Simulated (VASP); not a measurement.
ZrCoF6: results and run times by method

The system is a crystal of composition ZrCoF6. A run at the r²SCAN+U level (8 atoms, 4×4×4 k mesh) took 22 min in VASP, with 1 MPI rank on an Intel Xeon Platinum 8259CL (Cascade Lake).

Cell: 8 atoms, space group R-3, edges of 5.629 Å, angles of 58.1°, 15.07 Å³ per atom. Single points with forces, stress and populations, run with VASP 6.6.1. Settings: a 4×4×4 k mesh; spin-polarised.

Method    Basis                       Gap (eV)  Pressure (GPa)  Largest force (eV/Å)  Net moment (μB)  Wall time  Hardware                                               Notes
LDA+U     PAW (Co, F, Zr_sv), 600 eV  none      −4.2            0.266                 3.00             3.6 min    1 MPI rank, AMD EPYC 7R43 (Zen 3)                      U = 1 eV on Co
PBEsol+U  PAW (Co, F, Zr_sv), 600 eV  none      −0.2            0.160                 3.00             3.8 min    1 MPI rank, AMD EPYC (Zen 5)                           U = 3 eV on Co
r²SCAN+U  PAW (Co, F, Zr_sv), 660 eV  none      0.6             0.214                 3.00             22 min     1 MPI rank, Intel Xeon Platinum 8259CL (Cascade Lake)  U = 1 eV on Co

No ratio to LDA+U is drawn for r²SCAN+U, since the runs differ in hardware and settings. The time of r²SCAN+U includes a first step with PBE, which took 6.6 min.

Each step of the r²SCAN+U run was launched with:
    mpirun -np 1 vasp_std > vasp.out

Times are wall-clock times, each measured once on a shared host, where other jobs can slow it. The results hold for the settings shown, and need not be converged.
